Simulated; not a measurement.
# Ga27P26Se: results and run times by method

The system is a supercell of composition Ga27P26Se. A run at the r²SCAN level (54 atoms, 2×2×2 k mesh) finished in 3.5 min, on 4 threads of an Arm Neoverse V2.

Starting cell: 54 atoms, edges of 11.562 Å, angles of 60°, 20.24 Å³ per atom. Relaxation of the atoms, computed with an electronic-structure code. Further output: populations, fields on a grid and field gradients. Settings: plane waves to 420 eV with PAW; a 2×2×2 k mesh; spin-polarised. PBE took 3.6 min on 4 threads of an Arm Neoverse V2. Result: no gap.

Cell: 54 atoms, edges of 11.562 Å, angles of 60°, 20.24 Å³ per atom. Its atoms' positions may differ from those above. Single point with forces, stress, populations, fields on a grid and field gradients, run with an electronic-structure code. Settings: plane waves to 500 eV with PAW; a 2×2×2 k mesh; spin-polarised. r²SCAN took 3.5 min on 4 threads of an Arm Neoverse V2. Result: no gap, pressure 0.5 GPa, largest force 0.116 eV/Å.

The r²SCAN run was launched with `dft run input.yaml --threads 4 --pin off --max-ram 10240MiB --backend cpu --events-out ev --progress --plain --runs-dir out`.

Times are wall-clock times, each measured once on a shared host, where other jobs can slow it. The program was a development build of December 2026, and later builds may differ in speed. With spin, its times can include a search for a lower state. Some runs may not have reached the lowest state. The results hold for the settings shown, and need not be converged.
